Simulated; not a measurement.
How long does B3LYP take for CH3AlOSi?

CH3AlOSi has 7 atoms, and is taken here as neutral and with spin multiplicity 1. A run at the B3LYP-D4/def2-TZVPP level (188 basis functions) finished in 2.5 s, on 2 threads of an Arm Neoverse V2. Every run below took under a minute.

Neighbour distances include: Si–O 1.87 Å, Al–O 1.86 Å, Si–C 1.68 Å, Al–H 1.62 Å. Single points, computed with an electronic-structure code. Settings: def2-TZVPP (188 functions). Each run used 2 threads of an Arm Neoverse V2.

Method     Energy (hartree)  HOMO–LUMO gap (eV)  Wall time
PBE-D4     −646.56745        –                   4.7 s
r²SCAN-D4  −646.85168        –                   9.0 s
B3LYP-D4   −647.02270        –                   2.5 s
PBE0-D4    −646.59344        1.44                3.0 s
ωB97M-V    −646.86975        –                   13 s

At the same numerical settings on the same kind of machine, r²SCAN-D4 took about 1.9 times as long as PBE-D4, and ωB97M-V about 2.7 times.

The B3LYP-D4 run was launched with:
    dft run in.yaml --threads 2 --pin off --events-out ev --progress --plain --max-ram 4352MiB

Each time is the wall time of a single run on a host shared with other jobs, which makes it rough. The times of the program are those of a development build of December 2026. Unless noted, its times include a search for a lower state from other starts. Results belong to these settings; their convergence is not shown here.
